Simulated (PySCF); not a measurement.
C8H12Br2Se: results and run times by method

C8H12Br2Se (SMILES CC(Br)=C(C)[Se]C(C)=C(C)Br) has 23 atoms, and is taken here as neutral and with spin multiplicity 1. An NMR calculation at the PBE0/pcSseg-1 level (319 basis functions) needed 2.5 min in PySCF, on 1 thread of an Arm Neoverse V1.

Neighbour distances: C–Br 1.91 Å, C–Se 1.93 Å, C–C 1.34 to 1.49 Å, C–H 1.10 Å. NMR calculations, run with PySCF 2.14.0 (with in-house routines). Settings: pcSseg-1 (319 functions); density fitting. Each run used 1 thread of an Arm Neoverse V1.

Method  Mean C shielding (ppm)  Mean H shielding (ppm)  HOMO–LUMO gap (eV)  Wall time  Notes
PBE0    98.7                    28.86                   5.69                2.5 min    also field gradients
WP04    83.9                    29.24                   4.69                2.1 min

No ratio is drawn from the two times, since the runs differ in settings.

Times are wall-clock times, each measured once on a host shared with other jobs, which makes it rough. The results hold for the settings shown, and need not be converged.
